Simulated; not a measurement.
# Zn2F3: results and run times by method

Zn2F3 has 5 atoms, and is taken here as neutral and with spin multiplicity 2. A run at the CCSD(T)/def2-SVP level (104 basis functions) took 25 s, on 4 threads of an Arm Neoverse V1, building on an earlier run.

Neighbour distances: Zn–Zn 2.93 Å, Zn–F 1.75 to 1.97 Å. Single points, computed with an electronic-structure code. Settings: unrestricted; no search from other starts. Each one ran with 4 threads of an Arm Neoverse V1.

| Method | Basis | Energy (hartree) | Correlation energy (hartree) | Wall time | Notes |
| --- | --- | --- | --- | --- | --- |
| PBE-D4 | def2-TZVP (189 functions) | −3857.74304 | – | 3.1 s | started from an earlier run |
| r²SCAN-D4 | def2-TZVP (189 functions) | −3858.41610 | – | 7.5 s | started from an earlier run |
| HF | 6-31G (81 functions) | −3853.41128 | – | 0.75 s |  |
| B3LYP-D4 | 6-31G (81 functions) | −3857.83140 | – | 2.2 s |  |
| PBE0-D4 | def2-TZVP (189 functions) | −3857.77735 | – | 6.0 s | started from an earlier run |
| B2PLYP | def2-TZVP (189 functions) | −3857.80324 | – | 8.0 s | 21 frozen orbitals; started from an earlier run |
| MP2 | def2-TZVP (189 functions) | −3855.75765 | −1.57119 | 4.7 s | 21 frozen orbitals; started from an earlier run |
| RPA@PBE | def2-TZVP (189 functions) | −3856.19694 | −2.13794 | 6.5 s | 21 frozen orbitals; started from an earlier run |
| CCSD(T) | def2-SVP (104 functions) | −3854.45041 | −1.12743 | 25 s | 21 frozen orbitals; started from an earlier run |

No ratio to PBE-D4/def2-TZVP is drawn for the higher levels, because of different settings or a start from an earlier run.

The CCSD(T)/def2-SVP run was launched with `dft run in.yaml --threads 4 --pin off --events-out ev --progress --plain --max-ram 4787MiB`.

Each time is the wall time of a single run on a host shared with other jobs, which makes it rough. The times of the program are those of a development build of December 2026. The results hold for the settings shown, and need not be converged.
